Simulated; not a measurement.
# How long does CCSDT(Q) take for SiPH3?

SiPH3 has 5 atoms, and is taken here with a charge of +1 and with spin multiplicity 4, which need not be its ground state. A run at the CCSDT(Q)/cc-pVTZ level (110 basis functions) finished in 39 s, on one NVIDIA H100 GPU and 2 threads of an AMD EPYC 7R13 (Zen 3).

Neighbour distances: Si–P 2.25 Å, Si–H 1.49 Å. Single points, computed with an electronic-structure code. Settings: unrestricted.

| Method | Basis | Energy (hartree) | Correlation energy (hartree) | Wall time | Hardware | Notes |
| --- | --- | --- | --- | --- | --- | --- |
| LDA | cc-pVTZ (110 functions) | −629.76723 | – | 8.0 s | 1 × NVIDIA H100 + 2 threads, AMD EPYC 7R13 (Zen 3) |  |
| PBE | cc-pVTZ (110 functions) | −631.91963 | – | 4.7 s | 1 × NVIDIA H100 + 2 threads, AMD EPYC 7R13 (Zen 3) |  |
| r²SCAN | cc-pVTZ (110 functions) | −632.18165 | – | 9.5 s | 1 × NVIDIA H100 + 2 threads, AMD EPYC 7R13 (Zen 3) | also forces |
| HF | cc-pVTZ (110 functions) | −631.08190 | – | 1.3 s | 1 thread, AMD EPYC 7R13 (Zen 3) |  |
| B3LYP | cc-pVTZ (110 functions) | −632.27487 | – | 8.5 s | 1 × NVIDIA H100 + 2 threads, AMD EPYC 7R13 (Zen 3) |  |
| PBE0 | cc-pVTZ (110 functions) | −631.98095 | – | 18 s | 1 × NVIDIA H100 + 2 threads, AMD EPYC 7R13 (Zen 3) | also forces |
| ωB97M-V | cc-pVTZ (110 functions) | −632.17870 | – | 8.0 s | 1 × NVIDIA H100 + 2 threads, AMD EPYC 7R13 (Zen 3) | also forces |
| B2PLYP | cc-pVTZ (110 functions) | −631.98816 | – | 6.0 s | 1 × NVIDIA H100 + 2 threads, AMD EPYC 7R13 (Zen 3) | 10 frozen orbitals |
| MP2 | def2-mTZVP (53 functions) | −631.18750 | −0.13341 | 0.39 s | 1 thread, Arm Neoverse V1 | 10 frozen orbitals |
| RPA@PBE | cc-pVTZ (110 functions) | −631.48499 | −0.43490 | 8.5 s | 1 × NVIDIA H100 + 2 threads, AMD EPYC 7R13 (Zen 3) | 10 frozen orbitals |
| CCSD(T) | cc-pVTZ (110 functions) | −631.33073 | −0.24881 | 15 s | 1 × NVIDIA H100 + 2 threads, AMD EPYC 7R13 (Zen 3) | 10 frozen orbitals; also forces |
| CCSDT(Q) | cc-pVTZ (110 functions) | −631.33269 | −0.25077 | 39 s | 1 × NVIDIA H100 + 2 threads, AMD EPYC 7R13 (Zen 3) | 10 frozen orbitals |

No ratio to PBE/cc-pVTZ is drawn for the higher levels, because of different hardware or settings or searches for a lower state. CCSDT(Q)/cc-pVTZ lies 1.96 millihartree below CCSD(T)/cc-pVTZ.

The CCSDT(Q)/cc-pVTZ run was launched with `dft run in.yaml --threads 2 --pin off --events-out ev --progress --plain --max-ram 24576MiB --backend cuda --devices 0, --max-vram 18GiB`.

Each time is the wall time of a single run on a host shared with other jobs, which makes it rough. Other jobs may have used the GPU too. The times of the program are those of a development build of December 2026. Unless noted, its times include a search for a lower state from other starts. The results hold for the settings shown, and need not be converged.
